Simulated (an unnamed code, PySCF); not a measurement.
The cost of calculations on C4H9ClSi

C4H9ClSi (SMILES ClC1CC[SiH2]C1) has 15 atoms, and is taken here as neutral and with spin multiplicity 1. A TDDFT calculation at the PBE0/def2-SVPD level (203 basis functions) finished in PySCF.

Neighbour distances include: C–Cl 1.80 Å, Si–C 1.91 Å, C–C 1.52 to 1.53 Å, Si–H 1.46 Å. Single points, computed with the unnamed code. Each one ran with 4 threads of an Arm Neoverse V2.

Method     Basis                     Energy (hartree)  Wall time  Notes
r²SCAN-D4  def2-SVP (137 functions)  −907.04186        1.9 s      no search from other starts
HF         STO-3G (47 functions)     −895.10541        0.16 s

No ratio is drawn from the two times, since the runs differ in settings.

Another geometry was used too. Neighbour distances include: C–Cl 1.79 Å, Si–C 1.91 Å, C–C 1.52 to 1.53 Å, Si–H 1.46 to 1.47 Å. TDDFT calculation with polarisability, run with PySCF 2.14.0 (with in-house routines). Settings: def2-SVPD (203 functions); density fitting; PBE0 (6 singlets and 2 triplets). Result: lowest singlet excitation 7.39 eV, HOMO–LUMO gap 8.72 eV.

The r²SCAN-D4/def2-SVP run was launched with:
    dft run input.yaml --threads 4 --pin off --max-ram 7830MiB --events-out events.jsonl --progress --plain --runs-dir runs

Each time is the wall time of a single run on a host shared with other jobs, which makes it rough. The unnamed code was a development build of December 2026, and later builds may differ in speed. Unless noted, its times include a search for a lower state from other starts. Results belong to these settings; their convergence is not shown here.
